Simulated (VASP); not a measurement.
# Timings for SrAs2O6: PBE and r²SCAN

The system is a crystal of composition SrAs2O6. A run at the r²SCAN level (18 atoms, 5×5×2 k mesh) needed 9.6 min in VASP, with 1 MPI rank on an Intel Xeon Platinum 8488C (Sapphire Rapids).

Cell: 18 atoms, space group P6_3/mcm, edges of 4.874, 4.874 and 10.903 Å, angles of 90°, 90° and 120°, 12.46 Å³ per atom. Single points with forces, stress and field gradients, run with VASP 6.6.1. Settings: a 5×5×2 k mesh.

| Method | Basis | Gap (eV) | Pressure (GPa) | Largest force (eV/Å) | Wall time | Hardware | Notes |
| --- | --- | --- | --- | --- | --- | --- | --- |
| PBE+SOC | PAW (As, O, Sr_sv), 520 eV | – | 7.7 | 0.693 | 10 min | 4 MPI ranks, AMD EPYC 7R13 (Zen 3) | noncollinear spin; also populations |
| r²SCAN | PAW (As, O, Sr_sv), 580 eV | 4.33 | 0.1 | 0.017 | 9.6 min | 1 MPI rank, Intel Xeon Platinum 8488C (Sapphire Rapids) | no spin polarisation |

No ratio is drawn from the two times, since the runs differ in hardware and settings. The time of r²SCAN includes a first step with PBE, which took 3.1 min. A busy host probably lengthened the run of PBE+SOC.

Each step of the r²SCAN run was launched with `mpirun -np 1 vasp_std > vasp.out`.

Each time is the wall time of a single run on a host shared with other jobs, which makes it rough. Gaps are read on the k mesh, which can miss the band edges. The results hold for the settings shown, and need not be converged.
